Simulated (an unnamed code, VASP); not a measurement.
# ZnSb2O4: PBEsol and r²SCAN

The system is a crystal of composition ZnSb2O4. A relaxation of cell and atoms at the r²SCAN+rVV10 level (7 atoms, 8×8×8 k mesh) needed 2.2 min in the unnamed code, on 4 threads of an Arm Neoverse V2.

Starting cell: 7 atoms, space group I-4, edges of 6.397 Å, angles of 136°, 136° and 63.9°, 17.77 Å³ per atom. Relaxation of cell and atoms, run with the unnamed code. Settings: plane waves to 500 eV with PAW; an 8×8×8 k mesh; no spin polarisation. r²SCAN+rVV10 took 2.2 min on 4 threads of an Arm Neoverse V2. Result: relaxed volume 17.57 Å³/atom, gap 0.24 eV.

The cell is the same as at the start above. Single point with forces and stress, run with VASP 6.6.1. Settings: plane waves to 600 eV with PAW (O, Sb, Zn); a 6×6×6 k mesh; no spin polarisation; PBEsol. Result: gap 0.20 eV, pressure −0.2 GPa, largest force 0.076 eV/Å.

The r²SCAN+rVV10 run was launched with `dft run input.yaml --threads 4 --pin off --max-ram 4608MiB --backend cpu --events-out ev --progress --plain --runs-dir out`.

Each time is the wall time of a single run on a host shared with other jobs, which makes it rough. The unnamed code was a development build of December 2026, and later builds may differ in speed. Gaps are read on the k mesh, which can miss the band edges. The results hold for the settings shown, and need not be converged.
